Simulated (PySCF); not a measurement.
Timings for C7H11FO2: PBE and PBE0

C7H11FO2 (SMILES CC(C)(C)C(=O)C=C(O)F) has 21 atoms, and is taken here as neutral and with spin multiplicity 1. An NMR calculation at the PBE0/pcSseg-1 level (225 basis functions) needed 44 s in PySCF, on 1 thread of an Arm Neoverse V1. Every run below took under a minute.

Neighbour distances include: C–F 1.33 Å, C–O 1.24 to 1.30 Å, C–C 1.35 to 1.53 Å, O–H 1.03 Å. NMR calculation, run with PySCF 2.14.0 (with in-house routines). Settings: pcSseg-1 (225 functions); density fitting. PBE0 took 44 s on 1 thread of an Arm Neoverse V1. Result: mean C shielding 99.3 ppm, mean H shielding 28.77 ppm, HOMO–LUMO gap 6.10 eV.

Another geometry was used too. Neighbour distances include: C–F 1.32 Å, C–O 1.21 to 1.34 Å, C–C 1.34 to 1.53 Å, O–H 0.96 Å. NMR calculation, run with PySCF 2.14.0 (with in-house routines). Settings: pcSseg-1 (225 functions); density fitting; continuum solvent, chloroform. PBE took 40 s on 1 thread of an Arm Neoverse V1. Result: mean C shielding 97.6 ppm, mean H shielding 29.66 ppm, HOMO–LUMO gap 3.48 eV.

Times are wall-clock times, each measured once on a shared host, where other jobs can slow it. The results hold for the settings shown, and need not be converged.
